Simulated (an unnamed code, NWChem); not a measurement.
How long does CCSD(T) take for CH4ClFOSn?

CH4ClFOSn (SMILES [CH3][Sn]([OH])([F])[Cl]) has 9 atoms, and is taken here as neutral and with spin multiplicity 1. A run at the CCSD(T)/def2-TZVPP level (241 basis functions) needed 3.9 min in the unnamed code, on 4 threads of an Arm Neoverse V2.

Neighbour distances include: Sn–Cl 2.31 Å, Sn–F 1.91 Å, Sn–O 1.94 Å, Sn–C 2.11 Å. Single points, run with the unnamed code. Settings: core potential. Each one ran with 4 threads of an Arm Neoverse V2.

Method      Basis                       Energy (hartree)  Correlation energy (hartree)  HOMO–LUMO gap (eV)  Dipole (D)  Wall time  Notes
BLYP-D4     def2-TZVPP (241 functions)  −890.22000        –                             5.02                –           2.0 s
revPBE-D4   def2-TZVPP (241 functions)  −890.20996        –                             5.16                –           2.0 s
B97M-V      def2-TZVPP (241 functions)  −890.12948        –                             5.86                –           8.5 s
r²SCAN-D4   def2-TZVPP (241 functions)  −890.25660        –                             5.78                2.58        4.9 s      also forces
HSE06-D4    def2-TZVPP (241 functions)  −889.91887        –                             6.92                –           2.9 s
PBE0-D4     def2-TZVPP (241 functions)  −889.93832        –                             7.70                –           2.8 s
r²SCAN0-D4  def2-TZVPP (241 functions)  −890.19359        –                             8.12                –           5.0 s
PBE-QIDH    def2-TZVPP (241 functions)  −889.62962        –                             –                   –           6.0 s      12 frozen orbitals
MP2         def2-QZVPP (443 functions)  −889.06750        −1.47064                      –                   –           17 s       12 frozen orbitals
RPA@PBE     def2-TZVPP (241 functions)  −889.28910        −1.79271                      –                   –           5.5 s      12 frozen orbitals
CCSD(T)     def2-TZVPP (241 functions)  −888.81269        −1.24253                      –                   –           3.9 min    12 frozen orbitals

At the same numerical settings on the same kind of machine, PBE-QIDH/def2-TZVPP took about 3.0 times as long as BLYP-D4/def2-TZVPP, RPA@PBE/def2-TZVPP about 2.8 times and CCSD(T)/def2-TZVPP about 120 times. No ratio to BLYP-D4/def2-TZVPP is drawn for r²SCAN-D4/def2-TZVPP or MP2/def2-QZVPP, since the runs differ in settings.

Neighbour distances include: Sn–Cl 2.31 Å, Sn–F 1.91 Å, Sn–O 1.94 Å, Sn–C 2.11 Å. Single points with forces, computed with NWChem 7.3.0. Hardware for each run: 1 thread of an AMD EPYC 9R45 (Zen 5).

Method  Basis                  Energy (hartree)  Correlation energy (hartree)  HOMO–LUMO gap (eV)  Dipole (D)  Notes
BLYP    STO-3G (55 functions)  −6632.92753       –                             5.14                2.33
HF      3-21G (79 functions)   −6667.04332       –                             14.98               2.63
MP2     3-21G (79 functions)   −6667.46568       −0.42237                      –                   –           26 frozen orbitals

No ratio to BLYP/STO-3G is drawn for MP2/3-21G, since the runs differ in settings.

The CCSD(T)/def2-TZVPP run was launched with:
    dft run in.yaml --threads 4 --pin off --events-out ev --progress --plain --max-ram 10444MiB

Times are wall-clock times, each measured once on a shared host, where other jobs can slow it. The times of the unnamed code are those of a development build of December 2026. Unless noted, its times include a search for a lower state from other starts. Results belong to these settings; their convergence is not shown here.
